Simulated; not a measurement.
# Timings for CH4BGeI: LDA, CCSD(T) and more

CH4BGeI (SMILES [I][GeH]1[BH][CH2]1) has 8 atoms, and is taken here as neutral and with spin multiplicity 1. A run at the CCSD(T)/def2-TZVPP level (216 basis functions) needed 2.0 min, on 4 threads of an Arm Neoverse V2. Every run below took under five minutes.

Neighbour distances include: Ge–I 2.51 Å, Ge–C 2.36 Å, B–Ge 1.97 Å, B–C 1.46 Å. Single points, run with an electronic-structure code. Settings: core potential. Hardware for each run: 4 threads of an Arm Neoverse V2.

| Method | Basis | Energy (hartree) | Correlation energy (hartree) | HOMO–LUMO gap (eV) | Dipole (D) | Wall time | Notes |
| --- | --- | --- | --- | --- | --- | --- | --- |
| LDA | def2-TZVPP (216 functions) | −2435.84097 | – | 3.38 | – | 0.95 s |  |
| revPBE-D4 | def2-TZVPP (216 functions) | −2439.96418 | – | 3.45 | – | 1.5 s |  |
| B97M-V | def2-TZVPP (216 functions) | −2439.68919 | – | 3.76 | – | 7.5 s |  |
| r²SCAN-D4 | def2-TZVPP (216 functions) | −2440.14735 | – | 3.75 | 1.23 | 3.6 s | also forces |
| HSE06-D4 | def2-TZVPP (216 functions) | −2439.74545 | – | 4.35 | – | 2.8 s |  |
| LC-ωPBE | def2-TZVPP (216 functions) | −2439.77860 | – | 9.50 | – | 2.0 s |  |
| PBE0-D4 | def2-TZVPP (216 functions) | −2439.75080 | – | 5.10 | – | 2.4 s |  |
| B2PLYP | def2-TZVPP (216 functions) | −2439.47763 | – | – | – | 4.5 s | 15 frozen orbitals |
| MP2 | def2-QZVPP (405 functions) | −2438.42085 | −1.47320 | – | – | 14 s | 15 frozen orbitals |
| RPA@PBE | def2-TZVPP (216 functions) | −2438.31772 | −1.47321 | – | – | 4.4 s | 15 frozen orbitals |
| CCSD(T) | def2-TZVPP (216 functions) | −2437.94938 | −1.04751 | – | – | 2.0 min | 15 frozen orbitals |

At the same numerical settings on the same kind of machine, B2PLYP/def2-TZVPP took about 3.0 times as long as revPBE-D4/def2-TZVPP, RPA@PBE/def2-TZVPP about 2.9 times and CCSD(T)/def2-TZVPP about 79 times. No ratio to revPBE-D4/def2-TZVPP is drawn for r²SCAN-D4/def2-TZVPP or MP2/def2-QZVPP, since the runs differ in settings.

The CCSD(T)/def2-TZVPP run was launched with `dft run in.yaml --threads 4 --pin off --events-out ev --progress --plain --max-ram 10444MiB`.

Each time is the wall time of a single run on a host shared with other jobs, which makes it rough. The program was a development build of December 2026, and later builds may differ in speed. Unless noted, its times include a search for a lower state from other starts. The results hold for the settings shown, and need not be converged.
